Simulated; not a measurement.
# GeSi2N2H8: results and run times by method

GeSi2N2H8 (SMILES [NH2][Ge][N]([SiH3])[SiH3]) has 13 atoms, and is taken here as neutral and with spin multiplicity 1. A run at the CCSD(T)/def2-TZVPP level (306 basis functions) finished in 8.5 min, on 4 threads of an Intel Xeon Platinum 8488C (Sapphire Rapids). Every run below took under ten minutes.

Neighbour distances: Ge–N 1.82 to 1.88 Å, Si–N 1.73 to 1.74 Å, Si–H 1.49 Å, N–H 1.01 Å. Single points, run with an electronic-structure code. Each one ran with 4 threads of an Intel Xeon Platinum 8488C (Sapphire Rapids).

| Method | Basis | Energy (hartree) | Correlation energy (hartree) | HOMO–LUMO gap (eV) | Dipole (D) | Wall time | Notes |
| --- | --- | --- | --- | --- | --- | --- | --- |
| LDA | def2-TZVPP (306 functions) | −2764.01630 | – | 3.92 | – | 1.6 s |  |
| BLYP-D4 | def2-TZVPP (306 functions) | −2770.47943 | – | 3.96 | – | 2.5 s |  |
| B97M-V | def2-TZVPP (306 functions) | −2769.88443 | – | 4.37 | – | 7.5 s |  |
| r²SCAN-D4 | def2-TZVPP (306 functions) | −2770.31881 | – | 4.30 | 1.67 | 5.0 s | also forces |
| BHLYP-D4 | def2-TZVPP (306 functions) | −2770.37856 | – | 7.67 | – | 4.8 s |  |
| HSE06-D4 | def2-TZVPP (306 functions) | −2769.79139 | – | 5.06 | – | 4.7 s |  |
| PBE0-D4 | def2-TZVPP (306 functions) | −2769.81086 | – | 5.83 | – | 4.1 s |  |
| PBE-QIDH | def2-TZVPP (306 functions) | −2769.28940 | – | – | – | 7.5 s | 21 frozen orbitals |
| MP2 | def2-QZVPP (583 functions) | −2768.23089 | −1.22967 | – | – | 34 s | 21 frozen orbitals |
| RPA@PBE | def2-TZVPP (306 functions) | −2768.39046 | −1.54268 | – | – | 8.0 s | 21 frozen orbitals |
| CCSD(T) | def2-TZVPP (306 functions) | −2767.93795 | −1.00300 | – | – | 8.5 min | 21 frozen orbitals |

On like hardware and at like settings, PBE-QIDH/def2-TZVPP took about 4.7 times as long as LDA/def2-TZVPP, RPA@PBE/def2-TZVPP about 5.0 times and CCSD(T)/def2-TZVPP about 320 times. No ratio to LDA/def2-TZVPP is drawn for r²SCAN-D4/def2-TZVPP or MP2/def2-QZVPP, since the runs differ in settings.

The CCSD(T)/def2-TZVPP run was launched with `dft run in.yaml --threads 4 --pin off --events-out ev --progress --plain --max-ram 11315MiB`.

Times are wall-clock times, each measured once on a host shared with other jobs, which makes it rough. The program was a development build of December 2026, and later builds may differ in speed. Unless noted, its times include a search for a lower state from other starts. Results belong to these settings; their convergence is not shown here.
